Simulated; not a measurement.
# What PBE and PBE0 cost for In3Sb3H12

In3Sb3H12 has 18 atoms, and is taken here with a charge of +1 and with spin multiplicity 2. A run at the PBE0-D4/def2-TZVP level (372 basis functions) needed 45 s, on one NVIDIA H100 GPU and 2 threads of an AMD EPYC 7R13 (Zen 3). Every run below took under a minute.

Neighbour distances: In–Sb 2.91 Å, Sb–H 1.72 Å, In–H 1.73 to 1.74 Å. Single points, run with an electronic-structure code. Settings: unrestricted; core potential. Each run used one NVIDIA H100 GPU and 2 threads of an AMD EPYC 7R13 (Zen 3).

| Method | Basis | Energy (hartree) | Wall time | Notes |
| --- | --- | --- | --- | --- |
| PBE-D4 | def2-TZVP (372 functions) | −1298.06685 | 25 s | no search from other starts; started from an earlier run |
| PBE0-D4 | def2-TZVP (372 functions) | −1298.10369 | 45 s | no search from other starts |
| ωB97 | def2-mTZVPP (276 functions) | −1298.26831 | 17 s |  |

No ratio to PBE-D4/def2-TZVP is drawn for PBE0-D4/def2-TZVP or ωB97/def2-mTZVPP, since the runs differ in settings.

The PBE0-D4/def2-TZVP run was launched with `dft run in.yaml --threads 2 --pin off --events-out ev --progress --plain --max-ram 32768MiB --backend cuda --devices 0, --max-vram 18GiB`.

Times are wall-clock times, each measured once on a shared host, where other jobs can slow it. Other jobs may have used the GPU too. The program was a development build of December 2026, and later builds may differ in speed. Unless noted, its times include a search for a lower state from other starts. The results hold for the settings shown, and need not be converged.
